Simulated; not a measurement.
The cost of calculations on PbBr2

The system is a crystal of composition PbBr2. A relaxation of cell and atoms at the r²SCAN level (6 atoms, 6×6×2 k mesh) took 2.4 min, on 1 thread of an Intel Xeon Platinum 8488C (Sapphire Rapids). Every run below took under five minutes.

Starting cell: 6 atoms, space group Cmce, edges of 4.496, 4.496 and 14.511 Å, angles of 90°, 90° and 119.9°, 42.37 Å³ per atom. Relaxation of cell and atoms, run with an electronic-structure code. Settings: plane waves to 500 eV with PAW; a 6×6×2 k mesh; no spin polarisation. r²SCAN took 2.4 min on 1 thread of an Intel Xeon Platinum 8488C (Sapphire Rapids). Result: relaxed volume 38.30 Å³/atom, gap 3.00 eV.

The cell is the same as at the start above. Single point with forces and stress, computed with an electronic-structure code. Settings: plane waves to 420 eV with PAW; a 4×4×2 k mesh; no spin polarisation. PBE took 4.7 s on 1 thread of an Intel Xeon Platinum 8559C (Emerald Rapids). Result: gap 2.67 eV, pressure 0.0 GPa, largest force 0.006 eV/Å.

The r²SCAN run was launched with:
    dft run input.yaml --threads 1 --pin off --max-ram 2560MiB --backend cpu --events-out ev --progress --plain --runs-dir out

Times are wall-clock times, each measured once on a host shared with other jobs, which makes it rough. The program was a development build of December 2026, and later builds may differ in speed. Gaps are read on the k mesh, which can miss the band edges. The results hold for the settings shown, and need not be converged.
